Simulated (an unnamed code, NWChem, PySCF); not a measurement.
# What PBE and CCSD(T) cost for Si2H4ClF

Si2H4ClF (SMILES F[SiH2][SiH2]Cl) has 8 atoms, and is taken here as neutral and with spin multiplicity 1. A run at the CCSD(T)/def2-QZVPP level (387 basis functions) finished in 22 s in the unnamed code, on one NVIDIA H100 GPU and 2 threads of an AMD EPYC 7R13 (Zen 3).

Neighbour distances: Si–Cl 2.07 Å, Si–Si 2.34 Å, Si–F 1.61 Å, Si–H 1.48 Å. Single points, computed with the unnamed code.

| Method | Basis | Energy (hartree) | Correlation energy (hartree) | HOMO–LUMO gap (eV) | Dipole (D) | Wall time | Hardware | Notes |
| --- | --- | --- | --- | --- | --- | --- | --- | --- |
| PBE-D4 | def2-TZVPP (213 functions) | −1141.02811 | – | 5.00 | 0.12 | 2.4 s | 2 threads, AMD EPYC 7R13 (Zen 3) | also forces |
| r²SCAN-D4 | def2-TZVPP (213 functions) | −1141.48988 | – | 5.60 | 0.15 | 4.5 s | 2 threads, AMD EPYC 7R13 (Zen 3) | also forces |
| B3LYP-D4 | def2-TZVPP (213 functions) | −1141.68559 | – | 6.72 | 0.14 | 4.8 s | 2 threads, AMD EPYC 7R13 (Zen 3) | also forces |
| PBE0-D4 | def2-TZVPP (213 functions) | −1141.12562 | – | 7.09 | – | 3.2 s | 2 threads, AMD EPYC 7R13 (Zen 3) |  |
| ωB97M-V | def2-TZVPP (213 functions) | −1141.51508 | – | 10.94 | 0.15 | 10 s | 2 threads, AMD EPYC 7R13 (Zen 3) | also forces |
| B2PLYP | def2-TZVPP (213 functions) | −1141.18838 | – | – | – | 5.5 s | 2 threads, AMD EPYC 7R13 (Zen 3) | 16 frozen orbitals |
| CCSD(T) | def2-TZVPP (213 functions) | −1140.08115 | −0.75682 | – | – | 11 s | 1 × NVIDIA H100 + 2 threads, AMD EPYC 7R13 (Zen 3) | 16 frozen orbitals |
| CCSD(T) | def2-QZVPP (387 functions) | −1140.17906 | −0.81870 | – | – | 22 s | 1 × NVIDIA H100 + 2 threads, AMD EPYC 7R13 (Zen 3) | 16 frozen orbitals |

On like hardware and at like settings, r²SCAN-D4/def2-TZVPP took about 1.9 times as long as PBE-D4/def2-TZVPP, and ωB97M-V/def2-TZVPP about 4.2 times. No ratio to PBE-D4/def2-TZVPP is drawn for some of the others, since the runs differ in hardware or settings.

Another geometry was used too. Neighbour distances: Si–Cl 2.06 Å, Si–Si 2.35 Å, Si–F 1.60 Å, Si–H 1.48 to 1.49 Å. Single point, run with PySCF 2.14.0. Settings: cc-pVDZ (88 functions), G₀W₀@PBE0. Result: HOMO–LUMO gap 11.64 eV.

The GW gap is that between quasiparticle levels.

Another geometry was used too. Neighbour distances: Si–Cl 2.08 Å, Si–Si 2.34 Å, Si–F 1.63 Å, Si–H 1.49 Å. NMR calculations, computed with PySCF 2.14.0 (with in-house routines). Settings: pcSseg-2 (221 functions); density fitting. Hardware for each run: 1 thread of an Arm Neoverse V1.

| Method | Mean H shielding (ppm) | HOMO–LUMO gap (eV) |
| --- | --- | --- |
| PBE | 25.61 | 4.99 |
| B3LYP | 26.09 | 6.69 |

Neighbour distances: Si–Cl 2.06 Å, Si–Si 2.35 Å, Si–F 1.60 Å, Si–H 1.48 to 1.49 Å. Single points, run with NWChem 7.3.0.

| Method | Basis | Energy (hartree) | Correlation energy (hartree) | HOMO–LUMO gap (eV) | Dipole (D) | Notes |
| --- | --- | --- | --- | --- | --- | --- |
| PBE | def2-TZVP | −1141.01984 | – | – | – | also forces |
| HF | def2-SVP (88 functions) | −1138.81978 | – | 13.92 | 2.30 | also forces |
| PBE0 | def2-SVP (88 functions) | −1140.61992 | – | 7.50 | 1.94 | also forces |
| CCSD(T) | 3-21G (56 functions) | −1133.69246 | −0.30531 | – | – | 16 frozen orbitals |

No ratio to PBE/def2-TZVP is drawn for PBE0/def2-SVP or CCSD(T)/3-21G, since the runs differ in hardware or settings.

The CCSD(T)/def2-QZVPP run was launched with `dft run in.yaml --threads 2 --pin off --events-out ev --progress --plain --max-ram 32768MiB --backend cuda --devices 0, --max-vram 18GiB`.

Times are wall-clock times, each measured once on a shared host, where other jobs can slow it. Other jobs may have used the GPU too. The unnamed code was a development build of December 2026, and later builds may differ in speed. Unless noted, its times include a search for a lower state from other starts. The results hold for the settings shown, and need not be converged.
